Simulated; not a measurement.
How long does HSE06 take for Sr4Ti3O10?

The system is a slab of composition Sr4Ti3O10. A run at the HSE06 level (17 atoms, 6×6×1 k mesh) finished in 83 s, on 4 threads of an AMD EPYC 9R45 (Zen 5).

Cell: 17 atoms, edges of 3.937, 3.937 and 25.810 Å, angles of 90°. Single points, run with an electronic-structure code. Settings: plane waves to 420 eV with PAW (an earlier set); no spin polarisation. Hardware for each run: 4 threads of an AMD EPYC 9R45 (Zen 5).

Method  k mesh   Gap (eV)  Largest force (eV/Å)  Wall time  Notes
PBE     10×10×1  1.84      0.006                 11 s       also forces
HSE06   6×6×1    3.32      –                     83 s       also fields on a grid

No ratio is drawn from the two times, since the runs differ in settings.

Another structure of this composition, at the start: 17 atoms, edges of 3.898, 3.898 and 25.693 Å, angles of 90°. Relaxation of the atoms, run with an electronic-structure code. Settings: plane waves to 500 eV with PAW (an earlier set); a 5×5×1 k mesh; no spin polarisation. r²SCAN+rVV10 took 58 s on 4 threads of an Intel Xeon 6975P-C (Granite Rapids). Result: gap 2.36 eV.

The HSE06 run was launched with:
    dft run input.yaml --threads 4 --pin off --max-ram 12288MiB --backend cpu --events-out ev --progress --plain --runs-dir out

Each time is the wall time of a single run on a host shared with other jobs, which makes it rough. The program was a development build of December 2026, and later builds may differ in speed. Gaps lie between the cell's highest filled and lowest empty level on the k mesh. Results belong to these settings; their convergence is not shown here.
